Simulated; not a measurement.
Timings for CH5O2S: PBE, B3LYP and more

CH5O2S (SMILES COS[OH2+]) has 9 atoms, and is taken here with a charge of +1 and with spin multiplicity 1. A geometry optimisation at the B3LYP/def2-SVP level (85 basis functions) finished in 26 s, on 1 thread of an Arm Neoverse V1. Every run below took under five minutes.

Neighbour distances at the start: S–O 1.54 to 1.98 Å, C–O 1.43 Å, O–H 0.97 Å, C–H 1.09 Å. Geometry optimisations, run with an electronic-structure code.

Method     Basis                    Energy (hartree)  Wall time  Hardware
PBE-D4     STO-3G (29 functions)    −582.13112        71 s       1 thread, Intel Xeon at 2.5 GHz (Skylake/Cascade Lake)
revPBE-D4  def2-SVP (85 functions)  −589.01481        12 s       1 thread, Intel Xeon Platinum 8375C (Ice Lake)
B3LYP      def2-SVP (85 functions)  −589.14130        26 s       1 thread, Arm Neoverse V1

No ratio to PBE-D4/STO-3G is drawn for B3LYP/def2-SVP, since the runs differ in hardware and settings.

The B3LYP/def2-SVP run was launched with:
    dft run input.yaml --threads 1 --pin off --max-ram 2048MiB --backend cpu --events-out ev --progress --plain --runs-dir out

Times are wall-clock times, each measured once on a shared host, where other jobs can slow it. The program was a development build of December 2026, and later builds may differ in speed. Unless noted, its times include a search for a lower state from other starts. Results belong to these settings; their convergence is not shown here.
